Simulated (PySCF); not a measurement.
# What ωB97X and TPSSh cost for C2H6HoO2

C2H6HoO2 has 11 atoms, and is taken here with a charge of +1 and with spin multiplicity 1. A run at the TPSSh level (119 basis functions) took 10 s in PySCF, on 2 threads of an Arm Neoverse V2, building on an earlier run.

Neighbour distances: Ho–O 1.94 Å, Ho–C 3.33 Å, C–O 1.40 Å, C–H 1.10 Å. Single points with forces, run with PySCF 2.14.0. Settings: Ho lcecp-1-SVP with ECP56, O def2-SVP, C def2-SVP, H def2-SVP (119 functions); density fitting; 10 f electrons in the core, outside the multiplicity; started from an earlier run. Each one ran with 2 threads of an Arm Neoverse V2.
- TPSSh: 10 s; energy −267.64158 hartree, HOMO–LUMO gap 4.25 eV
- ωB97X: 8.1 s; energy −267.56859 hartree, HOMO–LUMO gap 9.64 eV

No ratio is drawn from the two times, because of a start from an earlier run.

The TPSSh run was launched with `OMP_NUM_THREADS=2 python run.py`.

Times are wall-clock times, each measured once on a host shared with other jobs, which makes it rough. Results belong to these settings; their convergence is not shown here.
